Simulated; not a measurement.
In16CAs16NH5 at 3 levels of theory: results, times and hardware

The system is a slab of composition In16CAs16NH5. A run at the r²SCAN+rVV10 level (39 atoms, 2×2×1 k mesh) needed 3.3 min, on 8 threads of an Intel Xeon Platinum 8375C (Ice Lake). Every run below took under five minutes.

Cell: 39 atoms, edges of 8.567, 12.116 and 21.925 Å, angles of 90°. Single points with forces, computed with an electronic-structure code. Settings: a 2×2×1 k mesh; no spin polarisation. Each run used 8 threads of an Intel Xeon Platinum 8375C (Ice Lake).

Method        Basis        Gap (eV)  Largest force (eV/Å)  Wall time
PBE-D3(BJ)    PAW, 420 eV  0.43      1.274                 19 s
RPBE          PAW, 420 eV  0.48      1.507                 21 s
r²SCAN+rVV10  PAW, 500 eV  0.62      1.367                 3.3 min

No ratio to PBE-D3(BJ) is drawn for r²SCAN+rVV10, since the runs differ in settings. The forces show that the atoms are well away from equilibrium.

The r²SCAN+rVV10 run was launched with:
    dft run input.yaml --threads 8 --pin off --max-ram 15360MiB --backend cpu --events-out ev --progress --plain --runs-dir out

Times are wall-clock times, each measured once on a host shared with other jobs, which makes it rough. The program was a development build of December 2026, and later builds may differ in speed. Gaps lie between the cell's highest filled and lowest empty level on the k mesh. Results belong to these settings; their convergence is not shown here.
